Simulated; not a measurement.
# C5H5ClOS at 3 levels of theory: results, times and hardware

C5H5ClOS (SMILES COc1ccsc1Cl) has 13 atoms, and is taken here as neutral and with spin multiplicity 1. A run at the CCSD(T)/def2-SVP level (145 basis functions) finished in 88 s, on 2 threads of an Intel Xeon at 2.5 GHz (Skylake/Cascade Lake).

Neighbour distances include: C–Cl 1.72 Å, C–S 1.73 to 1.74 Å, C–O 1.35 to 1.41 Å, C–C 1.37 to 1.44 Å. Single points, run with an electronic-structure code. Each run used 2 threads of an Intel Xeon at 2.5 GHz (Skylake/Cascade Lake).

| Method | Basis | Energy (hartree) | Correlation energy (hartree) | Wall time | Notes |
| --- | --- | --- | --- | --- | --- |
| MP2 | def2-TZVPP (340 functions) | −1125.62166 | −1.40158 | 46 s | 16 frozen orbitals |
| CCSD(T) | def2-SVP (145 functions) | −1124.82272 | −1.20855 | 88 s | 16 frozen orbitals |

No ratio is drawn from the two times, since the runs differ in settings.

Another geometry was used too. Neighbour distances include: C–Cl 1.71 Å, C–S 1.72 to 1.73 Å, C–O 1.36 to 1.41 Å, C–C 1.36 to 1.42 Å. Single point, computed with an electronic-structure code. Settings: def2-SVP (145 functions); no search from other starts. r²SCAN-D4 took 6.3 s on 2 threads of an Intel Xeon at 2.5 GHz (Skylake/Cascade Lake). Result: energy −1126.44925 hartree, HOMO–LUMO gap 4.03 eV.

The CCSD(T)/def2-SVP run was launched with `dft run input.yaml --threads 2 --pin off --max-ram 5220MiB --events-out events.jsonl --progress --plain --runs-dir runs`.

Each time is the wall time of a single run on a host shared with other jobs, which makes it rough. The program was a development build of December 2026, and later builds may differ in speed. Unless noted, its times include a search for a lower state from other starts. The results hold for the settings shown, and need not be converged.
